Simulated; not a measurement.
# C5H7N3 at 3 levels of theory: results, times and hardware

C5H7N3 (SMILES CC1=NN=CC1=CN) has 15 atoms, and is taken here as neutral and with spin multiplicity 1. A run at the CCSD(T)/def2-SVP level (147 basis functions) finished in 1.8 min, on 2 threads of an Intel Xeon at 2.5 GHz (Skylake/Cascade Lake). Every run below took under five minutes.

Neighbour distances include: N–N 1.39 Å, C–N 1.30 to 1.34 Å, C–C 1.37 to 1.49 Å, N–H 1.01 Å. Single points, computed with an electronic-structure code. Each one ran with 2 threads of an Intel Xeon at 2.5 GHz (Skylake/Cascade Lake).
- MP2 (def2-TZVPP, 346 functions; 8 frozen orbitals): 48 s; energy −358.24109 hartree, correlation energy −1.40510 hartree
- CCSD(T) (def2-SVP, 147 functions; 8 frozen orbitals): 1.8 min; energy −357.67585 hartree, correlation energy −1.24516 hartree

No cost ratio is given, since the runs differ in settings.

Another geometry was used too. Neighbour distances include: N–N 1.37 Å, C–N 1.29 to 1.34 Å, C–C 1.36 to 1.48 Å, N–H 1.00 to 1.01 Å. Single point, run with an electronic-structure code. Settings: def2-SVP (147 functions); no search from other starts. r²SCAN-D4 took 6.3 s on 2 threads of an Intel Xeon at 2.5 GHz (Skylake/Cascade Lake). Result: energy −358.48052 hartree, HOMO–LUMO gap 2.58 eV.

The CCSD(T)/def2-SVP run was launched with `dft run input.yaml --threads 2 --pin off --max-ram 5220MiB --events-out events.jsonl --progress --plain --runs-dir runs`.

Each time is the wall time of a single run on a host shared with other jobs, which makes it rough. The program was a development build of December 2026, and later builds may differ in speed. Unless noted, its times include a search for a lower state from other starts. The results hold for the settings shown, and need not be converged.
